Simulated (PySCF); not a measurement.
# Timings for C6H10: CAM-B3LYP and PBE0

C6H10 (SMILES CC1=C(C)CC1) has 16 atoms, and is taken here as neutral and with spin multiplicity 1. A TDDFT calculation at the PBE0/def2-SVPD level (200 basis functions) needed 18 s in PySCF, on 1 thread of an Arm Neoverse V2. Every run below took under five minutes.

Neighbour distances: C–C 1.34 to 1.55 Å, C–H 1.09 Å. TDDFT calculation with polarisability, computed with PySCF 2.14.0 (with in-house routines). Settings: def2-SVPD (200 functions); density fitting. PBE0 (6 singlets and 2 triplets) took 18 s on 1 thread of an Arm Neoverse V2. Result: lowest singlet excitation 6.08 eV, HOMO–LUMO gap 7.23 eV.

Another geometry was used too. Neighbour distances: C–C 1.35 to 1.56 Å, C–H 1.10 Å. TDDFT calculation with polarisability, run with PySCF 2.14.0 (with in-house routines). Settings: def2-SVPD (200 functions); density fitting; continuum solvent, acetone. CAM-B3LYP (6 singlets) took 61 s on 1 thread of an Intel Xeon at 2.5 GHz. Result: lowest singlet excitation 6.20 eV, HOMO–LUMO gap 9.14 eV.

Times are wall-clock times, each measured once on a shared host, where other jobs can slow it. The results hold for the settings shown, and need not be converged.
